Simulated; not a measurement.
What PBEsol and r²SCAN cost for Sr3MoP4

The system is a crystal of composition Sr3MoP4. A relaxation of cell and atoms at the r²SCAN+rVV10 level (8 atoms, 6×6×6 k mesh) finished in 3.2 min, on 4 threads of an Arm Neoverse V1. Every run below took under five minutes.

Starting cell: 8 atoms, space group R3m, edges of 16.520 Å, angles of 14.3°, 29.98 Å³ per atom. Relaxation of cell and atoms, run with an electronic-structure code. Further output: fields on a grid. Settings: plane waves to 500 eV with PAW; a 6×6×6 k mesh; no spin polarisation. r²SCAN+rVV10 took 3.2 min on 4 threads of an Arm Neoverse V1. Result: relaxed volume 30.86 Å³/atom, no gap.

Starting cell: 8 atoms, space group R3m, edges of 15.095 Å, angles of 17.5°, 33.85 Å³ per atom. Relaxation of cell and atoms, run with an electronic-structure code. Settings: plane waves to 420 eV with PAW; a 6×6×6 k mesh; no spin polarisation. PBEsol took 1.9 min on 4 threads of an Arm Neoverse V1. Result: relaxed volume 29.98 Å³/atom, no gap.

The r²SCAN+rVV10 run was launched with:
    dft run input.yaml --threads 4 --pin off --max-ram 4608MiB --backend cpu --events-out ev --progress --plain --runs-dir out

Times are wall-clock times, each measured once on a shared host, where other jobs can slow it. The program was a development build of December 2026, and later builds may differ in speed. The results hold for the settings shown, and need not be converged.
